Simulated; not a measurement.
How long does PBE0 take for C21H21BrS?

C21H21BrS has 44 atoms, and is taken here with a charge of −1 and with spin multiplicity 2. A run at the PBE0-D4/def2-TZVP level (862 basis functions) took 24 s, on one NVIDIA H100 GPU and 2 threads of an AMD EPYC 7R13 (Zen 3). Every run below took under a minute.

Neighbour distances: C–S 1.80 to 1.86 Å, C–C 1.40 to 1.51 Å, C–H 1.10 to 1.11 Å. No bond of normal length joins C21H21S and Br, which come within 2.43 Å. Single points, run with an electronic-structure code. Settings: def2-TZVP (862 functions); unrestricted; no search from other starts; density fitting. Each run used one NVIDIA H100 GPU and 2 threads of an AMD EPYC 7R13 (Zen 3).

Method   Energy (hartree)  Wall time  Notes
PBE-D4   −3783.95898       12 s       started from an earlier run
B97M-V   −3785.00400       40 s       started from an earlier run
PBE0-D4  −3784.14246       24 s

No ratio to PBE-D4 is drawn for B97M-V or PBE0-D4, because of different settings or a start from an earlier run. The highest filled level lies above zero in at least one run, where the extra charge is then held only by the finite basis.

The PBE0-D4 run was launched with:
    dft run in.yaml --threads 2 --pin off --events-out ev --progress --plain --max-ram 32768MiB --backend cuda --devices 0, --max-vram 18GiB

Each time is the wall time of a single run on a host shared with other jobs, which makes it rough. Other jobs may have used the GPU too. The times of the program are those of a development build of December 2026. The results hold for the settings shown, and need not be converged.
